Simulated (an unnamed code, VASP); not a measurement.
# GdAgGe: results and run times by method

The system is a crystal of composition GdAgGe. A relaxation of cell and atoms at the r²SCAN level (9 atoms, 6×6×8 k mesh) needed 7.1 min in the unnamed code, on 8 threads of an Arm Neoverse V1.

Starting cell: 9 atoms, space group P-62m, edges of 7.659, 7.659 and 3.872 Å, angles of 90°, 90° and 120°, 21.86 Å³ per atom. Relaxation of cell and atoms, run with the unnamed code. Further output: populations. Settings: plane waves to 500 eV with PAW; a 6×6×8 k mesh; spin-polarised. r²SCAN took 7.1 min on 8 threads of an Arm Neoverse V1. Result: relaxed volume 21.63 Å³/atom, no gap, net moment 22.16 μB.

Another cell: 9 atoms, space group P-62m, edges of 7.279, 7.279 and 4.097 Å, angles of 90°, 90° and 120°, 20.89 Å³ per atom. Single point with forces, stress and populations, run with VASP 6.6.1. Settings: plane waves to 600 eV with PAW (Ag, Gd, Ge_d); a 6×6×8 k mesh; spin-polarised; PBEsol. Result: no gap, pressure 0.0 GPa, net moment 21.44 μB.

The r²SCAN run was launched with `dft run input.yaml --threads 8 --pin off --max-ram 14336MiB --backend cpu --events-out ev --progress --plain --runs-dir out`.

Times are wall-clock times, each measured once on a shared host, where other jobs can slow it. The times of the unnamed code are those of a development build of December 2026. Some runs may not have reached the lowest state. The results hold for the settings shown, and need not be converged.
